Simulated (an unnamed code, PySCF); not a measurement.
What BLYP and CCSD(T) cost for C3H9NSi

C3H9NSi (SMILES CC=N[SiH2]C) has 14 atoms, and is taken here as neutral and with spin multiplicity 1. A run at the CCSD(T)/def2-TZVPP level (292 basis functions) needed 5.1 min in the unnamed code, on 4 threads of an Arm Neoverse V1. Every run below took under ten minutes.

Neighbour distances include: Si–N 1.73 Å, Si–C 1.86 Å, C–N 1.26 Å, C–C 1.50 Å. Single points, run with the unnamed code. Hardware for each run: 4 threads of an Arm Neoverse V1.

Method     Basis                       Energy (hartree)  Correlation energy (hartree)  HOMO–LUMO gap (eV)  Dipole (D)  Wall time  Notes
BLYP-D4    def2-TZVPP (292 functions)  −463.99777        –                             3.83                –           2.6 s
revPBE     def2-TZVPP (292 functions)  −463.94834        –                             –                   –           2.5 s
B97M-V     def2-TZVPP (292 functions)  −463.98714        –                             4.52                –           12 s
r²SCAN-D4  def2-TZVPP (292 functions)  −463.93346        –                             4.28                1.69        6.0 s      also forces
BHLYP-D4   def2-TZVPP (292 functions)  −463.96883        –                             8.77                –           3.9 s
HSE06-D4   def2-TZVPP (292 functions)  −463.71792        –                             5.46                –           4.1 s
PBE0-D4    def2-TZVPP (292 functions)  −463.73561        –                             6.25                –           3.6 s
B2PLYP     def2-TZVPP (292 functions)  −463.78616        –                             –                   –           7.5 s      9 frozen orbitals
MP2        def2-QZVPP (568 functions)  −463.22889        −0.89414                      –                   –           35 s       9 frozen orbitals
RPA@PBE    def2-TZVPP (292 functions)  −463.68815        −1.42877                      –                   –           7.0 s      9 frozen orbitals
CCSD(T)    def2-TZVPP (292 functions)  −463.24616        −0.92887                      –                   –           5.1 min    9 frozen orbitals

On like hardware and at like settings, B2PLYP/def2-TZVPP took about 2.9 times as long as BLYP-D4/def2-TZVPP, RPA@PBE/def2-TZVPP about 2.7 times and CCSD(T)/def2-TZVPP about 120 times. No ratio to BLYP-D4/def2-TZVPP is drawn for r²SCAN-D4/def2-TZVPP or MP2/def2-QZVPP, since the runs differ in settings.

Another geometry was used too. Neighbour distances include: Si–N 1.72 Å, Si–C 1.90 Å, C–N 1.25 Å, C–C 1.49 Å. NMR calculations, computed with PySCF 2.14.0 (with in-house routines). Settings: density fitting. Each run used 1 thread of an Arm Neoverse N1.

Method     Basis                         Mean C shielding (ppm)  Mean H shielding (ppm)  HOMO–LUMO gap (eV)  Notes
OLYP       pcSseg-0 (67 functions)       120.8                   30.23                   3.99                continuum solvent, dichloromethane
BHandHLYP  aug-pcSseg-1 (218 functions)  114.5                   28.93                   8.44                continuum solvent, acetone

The CCSD(T)/def2-TZVPP run was launched with:
    dft run in.yaml --threads 4 --pin off --events-out ev --progress --plain --max-ram 10444MiB

Times are wall-clock times, each measured once on a host shared with other jobs, which makes it rough. The times of the unnamed code are those of a development build of December 2026. Unless noted, its times include a search for a lower state from other starts. Results belong to these settings; their convergence is not shown here.
